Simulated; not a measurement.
# What PBE and r²SCAN cost for Hf3B4

The system is a crystal of composition Hf3B4. A run at the r²SCAN level (7 atoms, 14×14×14 k mesh) needed 3.4 min, on 1 thread of an Arm Neoverse V2. Every run below took under five minutes.

Starting cell: 7 atoms, space group Immm, edges of 5.035 Å, angles of 117.5°, 106.9° and 104.3°, 13.82 Å³ per atom. Relaxation of cell and atoms, run with an electronic-structure code. Settings: plane waves to 420 eV with PAW; a 4×4×4 k mesh; no spin polarisation. PBE took 40 s on 1 thread of an Arm Neoverse V2. Result: relaxed volume 15.97 Å³/atom, no gap.

Another cell: 7 atoms, space group Immm, edges of 7.707 Å, angles of 156.1°, 153.7° and 35.8°, 11.69 Å³ per atom. Single point with forces and stress, run with an electronic-structure code. Settings: plane waves to 500 eV with PAW; a 14×14×14 k mesh; no spin polarisation. r²SCAN took 3.4 min on 1 thread of an Arm Neoverse V2. Result: no gap, pressure −1.7 GPa, largest force 0.034 eV/Å.

The r²SCAN run was launched with `dft run input.yaml --threads 1 --pin off --max-ram 2560MiB --backend cpu --events-out ev --progress --plain --runs-dir out`.

Times are wall-clock times, each measured once on a host shared with other jobs, which makes it rough. The times of the program are those of a development build of December 2026. Results belong to these settings; their convergence is not shown here.
